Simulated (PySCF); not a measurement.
# The cost of calculations on C2H12OSSi3

C2H12OSSi3 (SMILES C[SiH]([SiH3])O[SiH](C)S) has 19 atoms, and is taken here as neutral and with spin multiplicity 1. An NMR calculation at the WP04/pcSseg-1 level (207 basis functions) needed 30 s in PySCF, on 1 thread of an AMD EPYC 7B13 (Zen 3). Every run below took under a minute.

Neighbour distances include: Si–S 2.16 Å, Si–Si 2.31 Å, Si–O 1.61 to 1.65 Å, Si–C 1.89 to 1.90 Å. NMR calculation, computed with PySCF 2.14.0 (with in-house routines). Settings: pcSseg-1 (207 functions); density fitting; continuum solvent, benzene. WP04 took 30 s on 1 thread of an AMD EPYC 7B13 (Zen 3). Result: mean C shielding 172.7 ppm, mean H shielding 30.23 ppm, HOMO–LUMO gap 6.68 eV.

Another geometry was used too. Neighbour distances include: Si–S 2.09 Å, Si–Si 2.34 Å, Si–O 1.66 to 1.67 Å, Si–C 1.92 Å. NMR calculation, run with PySCF 2.14.0 (with in-house routines). Settings: pcSseg-1 (207 functions); density fitting; continuum solvent, acetonitrile. OPBE took 24 s on 1 thread of an AMD EPYC 7B13 (Zen 3). Result: mean C shielding 180.7 ppm, mean H shielding 29.38 ppm, HOMO–LUMO gap 5.51 eV.

Times are wall-clock times, each measured once on a shared host, where other jobs can slow it. Results belong to these settings; their convergence is not shown here.
